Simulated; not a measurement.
Sn2NH7: results and run times by method

Sn2NH7 has 10 atoms, and is taken here as neutral and with spin multiplicity 3, which need not be its ground state. A run at the PBE0-D4/def2-TZVP level (173 basis functions) took 13 s, on 4 threads of an Intel Xeon at 2.5 GHz. Every run below took under a minute.

Neighbour distances: Sn–N 2.05 Å, Sn–H 1.71 to 1.72 Å, N–H 1.02 Å. Single points, run with an electronic-structure code. Settings: def2-TZVP (173 functions); unrestricted; no search from other starts; core potential. Each one ran with 4 threads of an Intel Xeon at 2.5 GHz.

Method     Energy (hartree)  Wall time  Notes
PBE-D4     −487.30983        7.0 s      started from an earlier run
r²SCAN-D4  −487.51836        12 s       started from an earlier run
PBE0-D4    −487.33281        13 s

No ratio to PBE-D4 is drawn for r²SCAN-D4 or PBE0-D4, because of different settings or a start from an earlier run.

The PBE0-D4 run was launched with:
    dft run in.yaml --threads 4 --pin off --events-out ev --progress --plain --max-ram 3916MiB

Times are wall-clock times, each measured once on a host shared with other jobs, which makes it rough. The program was a development build of December 2026, and later builds may differ in speed. The results hold for the settings shown, and need not be converged.
